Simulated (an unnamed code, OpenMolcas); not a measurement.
# The cost of calculations on BNH3F3

BNH3F3 has 8 atoms, and is taken here with a charge of −1 and with spin multiplicity 2. A run at the PBE0/def2-TZVPD level (221 basis functions) finished in 14 s in the unnamed code, on 2 threads of an AMD EPYC (Zen 3).

Neighbour distances: B–F 1.37 Å, B–N 1.70 Å, N–H 1.02 Å. Single point, run with the unnamed code. Settings: def2-TZVPD (221 functions); unrestricted; no search from other starts. PBE0 took 14 s on 2 threads of an AMD EPYC (Zen 3). Result: energy −380.92668 hartree.

Another geometry was used too. Neighbour distances: B–F 1.37 Å, B–N 1.67 Å, N–H 1.02 Å. Single point, computed with OpenMolcas 26.06. Settings: ANO-XS-VDZP (85 functions); unrestricted; DKH2; HF. Result: energy −379.56543 hartree.

The highest filled level lies above zero in at least one run, where the extra charge is then held only by the finite basis.

The PBE0/def2-TZVPD run was launched with `dft run input.yaml --threads 2 --pin off --max-ram 4350MiB --events-out events.jsonl --progress --plain --runs-dir runs`.

Each time is the wall time of a single run on a shared host, where other jobs can slow it. The times of the unnamed code are those of a development build of December 2026. Results belong to these settings; their convergence is not shown here.
